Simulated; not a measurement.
# Timings for CH5NO2: r²SCAN, CCSD(T) and more

CH5NO2 (SMILES NOCO) has 9 atoms, and is taken here as neutral and with spin multiplicity 1. A run at the CCSD(T)/def2-TZVP level (154 basis functions) took 2.1 min, on 1 thread of an AMD EPYC (Zen 3).

Neighbour distances include: N–O 1.45 Å, C–O 1.40 to 1.42 Å, O–H 0.97 Å, N–H 1.02 Å. Single points, computed with an electronic-structure code. Each run used 1 thread of an AMD EPYC (Zen 3).

| Method | Basis | Energy (hartree) | Correlation energy (hartree) | HOMO–LUMO gap (eV) | Dipole (D) | Wall time | Notes |
| --- | --- | --- | --- | --- | --- | --- | --- |
| PBE0 | def2-TZVPD (199 functions) | −246.08434 | – | 8.05 | 2.17 | 18 s | also forces |
| CCSD(T) | def2-TZVP (154 functions) | −245.89226 | −0.91072 | – | – | 2.1 min | 4 frozen orbitals |

No ratio is drawn from the two times, since the runs differ in settings.

Another geometry was used too. Neighbour distances include: N–O 1.44 Å, C–O 1.39 to 1.40 Å, O–H 0.97 Å, N–H 1.02 Å. Single point, run with an electronic-structure code. Settings: def2-SVP (81 functions); no search from other starts. r²SCAN-D4 took 4.5 s on 1 thread of an AMD EPYC (Zen 3). Result: energy −245.92362 hartree.

The CCSD(T)/def2-TZVP run was launched with `dft run input.yaml --threads 1 --pin off --max-ram 2610MiB --events-out events.jsonl --progress --plain --runs-dir runs`.

Each time is the wall time of a single run on a shared host, where other jobs can slow it. The times of the program are those of a development build of December 2026. Unless noted, its times include a search for a lower state from other starts. Results belong to these settings; their convergence is not shown here.
